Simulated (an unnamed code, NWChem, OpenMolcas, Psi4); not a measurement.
C2H3BFN: results and run times by method

C2H3BFN (SMILES FB1C=NC1) has 8 atoms, and is taken here as neutral and with spin multiplicity 3, which need not be its ground state. A run at the CCSD(T)/def2-SVP level (85 basis functions) needed 97 s in the unnamed code, on 1 thread of an Arm Neoverse V2.

Neighbour distances: B–F 1.31 Å, C–N 1.29 to 1.51 Å, B–C 1.55 to 1.58 Å, C–H 1.09 Å. Single points, run with the unnamed code. Settings: def2-SVP (85 functions); unrestricted. Each run used 1 thread of an Arm Neoverse V2.

Method    Energy (hartree)  Correlation energy (hartree)  Wall time  Notes
PBE       −256.85898        –                             8.7 s
revPBE    −257.08209        –                             8.7 s
r²SCAN    −257.01934        –                             19 s
HF        −255.75761        –                             5.1 s
B3LYP     −257.15576        –                             13 s
HSE06     −256.85850        –                             14 s
ωB97M-V   −257.05890        –                             2.1 min
PBE-QIDH  −256.75872        –                             19 s       5 frozen orbitals
MP2       −256.40508        −0.64747                      4.2 s      5 frozen orbitals
RPA@PBE   −256.75578        −1.05183                      16 s       5 frozen orbitals
CCSD(T)   −256.46695        −0.70934                      97 s       5 frozen orbitals

No ratio to PBE is drawn for the higher levels, because of different settings or searches for a lower state. MP2 gives 91 % of the correlation energy of CCSD(T).

The geometry is the same as above. Single points, run with Psi4 1.11. Settings: def2-SVP (85 functions); unrestricted.

Method      Energy (hartree)  Correlation energy (hartree)  Dipole (D)  Hardware                                             Notes
PBE         −256.85898        –                             1.25        1 thread, Intel Xeon Platinum 8375C (Ice Lake)       also forces
TPSS        −257.19790        –                             1.27        1 thread, Intel Xeon Platinum 8259CL (Cascade Lake)  also forces
HF          −255.75761        –                             1.67        1 thread, Intel Xeon Platinum 8259CL (Cascade Lake)
B3LYP       −257.15576        –                             1.35        1 thread, Intel Xeon Platinum 8259CL (Cascade Lake)  also forces
DSD-PBEP86  −256.63707        –                             –           1 thread, Intel Xeon Platinum 8259CL (Cascade Lake)  5 frozen orbitals; density fitting for correlation
MP2         −256.40508        −0.64747                      –           1 thread, Intel Xeon Platinum 8259CL (Cascade Lake)  5 frozen orbitals
MP3         −256.43319        −0.67558                      –           1 thread, Intel Xeon Platinum 8259CL (Cascade Lake)  5 frozen orbitals
CCSD        −256.44508        −0.68747                      –           1 thread, Intel Xeon Platinum 8375C (Ice Lake)       5 frozen orbitals

MP2 gives 94 % of the correlation energy of CCSD.

The geometry is the same as above. Single points, run with OpenMolcas 26.06. Settings: def2-SVP (85 functions). Hardware for each run: 1 thread of an Intel Xeon 6975P-C (Granite Rapids).

Method   Energy (hartree)  Dipole (D)  Notes
PBE      −256.85898        1.25        unrestricted
r²SCAN   −257.01933        1.36        unrestricted
HF       −255.75761        1.67        unrestricted
PBE0     −256.87107        1.40        unrestricted
CCSD(T)  −256.46686        –           5 frozen orbitals; restricted open-shell

The geometry is the same as above. Single points, computed with NWChem 7.3.0. Settings: def2-SVP (85 functions); unrestricted.

Method  Energy (hartree)  Correlation energy (hartree)  Dipole (D)  Hardware                                               Notes
SVWN5   −255.08975        –                             1.26        1 thread, AMD EPYC 7R43 (Zen 3)
HF      −255.75761        –                             –           1 thread, Intel Xeon Platinum 8488C (Sapphire Rapids)
B3LYP   −257.15576        –                             1.35        1 thread, AMD EPYC 7R43 (Zen 3)
MP2     −256.40508        −0.64747                      –           1 thread, Intel Xeon Platinum 8488C (Sapphire Rapids)  5 frozen orbitals

No ratio to SVWN5 is drawn for B3LYP or MP2, because of different hardware or settings or possibly different loads on the hosts.

The CCSD(T) (unnamed code) run was launched with:
    dft run run.yaml --threads 1 --pin off --max-ram 3480MiB --events-out events.jsonl --progress --plain --runs-dir runs

Times are wall-clock times, each measured once on a host shared with other jobs, which makes it rough. The times of the unnamed code are those of a development build of December 2026. Unless noted, its times include a search for a lower state from other starts. Results belong to these settings; their convergence is not shown here.
